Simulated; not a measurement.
# The cost of calculations on C3H4Ga

C3H4Ga (SMILES C[C]=[CH][Ga]) has 8 atoms, and is taken here as neutral and with spin multiplicity 2. A run at the r²SCAN-D4/def2-SVP level (94 basis functions) finished in 5.4 s, on 2 threads of an Intel Xeon at 2.5 GHz (Skylake/Cascade Lake). Every run below took under a minute.

Neighbour distances: Ga–C 2.14 Å, C–C 1.30 to 1.49 Å, C–H 1.09 to 1.10 Å. Single points, computed with an electronic-structure code. Settings: unrestricted. Hardware for each run: 2 threads of an Intel Xeon at 2.5 GHz (Skylake/Cascade Lake).
- r²SCAN-D4 (def2-SVP, 94 functions; no search from other starts): 5.4 s; energy −2041.05388 hartree
- HF (STO-3G, 37 functions): 11 s; energy −2015.41664 hartree

No ratio is drawn from the two times, since the runs differ in settings. ⟨S²⟩ of the unrestricted determinant reaches 2.19, against 0.75 for a pure spin state.

The r²SCAN-D4/def2-SVP run was launched with `dft run input.yaml --threads 2 --pin off --max-ram 4350MiB --events-out events.jsonl --progress --plain --runs-dir runs`.

Times are wall-clock times, each measured once on a host shared with other jobs, which makes it rough. The times of the program are those of a development build of December 2026. Unless noted, its times include a search for a lower state from other starts. The results hold for the settings shown, and need not be converged.
